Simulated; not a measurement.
# SiSbNH2F: results and run times by method

SiSbNH2F (SMILES F[SiH2][N+]#[Sb]) has 6 atoms, and is taken here with a charge of +1 and with spin multiplicity 1. A run at the r²SCAN-D4/def2-SVP level (82 basis functions) finished in 1.3 s, on 2 threads of an Arm Neoverse V2. Every run below took under ten seconds.

Neighbour distances: Sb–N 1.77 Å, Si–F 1.59 Å, Si–N 1.79 Å, Si–H 1.45 Å. Single points, computed with an electronic-structure code. Each run used 2 threads of an Arm Neoverse V2.

| Method | Basis | Energy (hartree) | HOMO–LUMO gap (eV) | Wall time | Notes |
| --- | --- | --- | --- | --- | --- |
| r²SCAN-D4 | def2-SVP (82 functions) | −685.07340 | 3.34 | 1.3 s | no search from other starts; core potential |
| HF | STO-3G (48 functions) | −6689.74491 | – | 0.34 s |  |

No ratio is drawn from the two times, since the runs differ in settings.

The r²SCAN-D4/def2-SVP run was launched with `dft run input.yaml --threads 2 --pin off --max-ram 4350MiB --events-out events.jsonl --progress --plain --runs-dir runs`.

Each time is the wall time of a single run on a shared host, where other jobs can slow it. The times of the program are those of a development build of December 2026. Unless noted, its times include a search for a lower state from other starts. Results belong to these settings; their convergence is not shown here.
